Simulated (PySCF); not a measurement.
# What PW91 and PBE0 cost for C4H3O2S

C4H3O2S (SMILES [O-]c1sccc1O) has 10 atoms, and is taken here with a charge of −1 and with spin multiplicity 1. A TDDFT calculation at the PBE0/def2-SVPD level (177 basis functions) needed 31 s in PySCF, on 1 thread of an Arm Neoverse N1.

Neighbour distances include: C–S 1.74 to 1.83 Å, C–O 1.24 to 1.41 Å, C–C 1.36 to 1.40 Å, O–H 0.97 Å. TDDFT calculations with polarisability, computed with PySCF 2.14.0 (with in-house routines). Settings: density fitting. Each run used 1 thread of an Arm Neoverse N1.
- PW91 (IGLO-II, 185 functions; 1 singlet and 5 triplets; Tamm–Dancoff; continuum solvent, cyclohexane): 22 s; lowest singlet excitation 3.61 eV, HOMO–LUMO gap 3.18 eV
- PBE0 (def2-SVPD, 177 functions; 6 singlets and 2 triplets): 31 s; lowest singlet excitation 3.23 eV, HOMO–LUMO gap 4.27 eV

No ratio is drawn from the two times, since the runs differ in settings.

Each time is the wall time of a single run on a shared host, where other jobs can slow it. Results belong to these settings; their convergence is not shown here.
